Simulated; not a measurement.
# Nb2PtB4: results and run times by method

The system is a crystal of composition Nb2PtB4. A run at the r²SCAN level (7 atoms, 10×10×10 k mesh) took 38 s, on 1 thread of an Arm Neoverse V1.

Cell: 7 atoms, space group I4/mmm, edges of 4.768 Å, angles of 119.3°, 119.3° and 91.3°, 11.07 Å³ per atom. Single points with forces and stress, computed with an electronic-structure code. Settings: a 10×10×10 k mesh; no spin polarisation. Hardware for each run: 1 thread of an Arm Neoverse V1.

| Method | Basis | Gap (eV) | Pressure (GPa) | Largest force (eV/Å) | Wall time | Notes |
| --- | --- | --- | --- | --- | --- | --- |
| PBE | PAW, 420 eV | none | 0.0 | 0.004 | 1.8 min | also bands on a path, DOS, Bader charges, populations and fields on a grid |
| r²SCAN | PAW, 500 eV | none | −1.6 | 0.090 | 38 s |  |

No ratio is drawn from the two times, since the runs differ in settings.

The r²SCAN run was launched with `dft run input.yaml --threads 1 --pin off --max-ram 2560MiB --backend cpu --events-out ev --progress --plain --runs-dir out`.

Each time is the wall time of a single run on a host shared with other jobs, which makes it rough. The program was a development build of December 2026, and later builds may differ in speed. The results hold for the settings shown, and need not be converged.
